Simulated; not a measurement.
# AgSn2: results and run times by method

AgSn2 has 3 atoms, and is taken here with a charge of +1 and with spin multiplicity 1. A run at the PBE0-D4/def2-TZVP level (140 basis functions) took 2.3 s, on 4 threads of an Arm Neoverse V2, building on an earlier run.

Neighbour distances: Sn–Sn 2.82 Å, Ag–Sn 2.78 Å. Single points, computed with an electronic-structure code. Settings: def2-TZVP (140 functions); no search from other starts; core potential; started from an earlier run. Each run used 4 threads of an Arm Neoverse V2.

| Method | Energy (hartree) | HOMO–LUMO gap (eV) | Wall time |
| --- | --- | --- | --- |
| PBE-D4 | −575.41194 | – | 1.4 s |
| r²SCAN-D4 | −575.59421 | 0.14 | 3.4 s |
| PBE0-D4 | −575.39804 | 1.43 | 2.3 s |

No ratio to PBE-D4 is drawn for r²SCAN-D4 or PBE0-D4, because of a start from an earlier run.

The PBE0-D4 run was launched with `dft run in.yaml --threads 4 --pin off --events-out ev --progress --plain --max-ram 3916MiB`.

Times are wall-clock times, each measured once on a shared host, where other jobs can slow it. The times of the program are those of a development build of December 2026. Results belong to these settings; their convergence is not shown here.
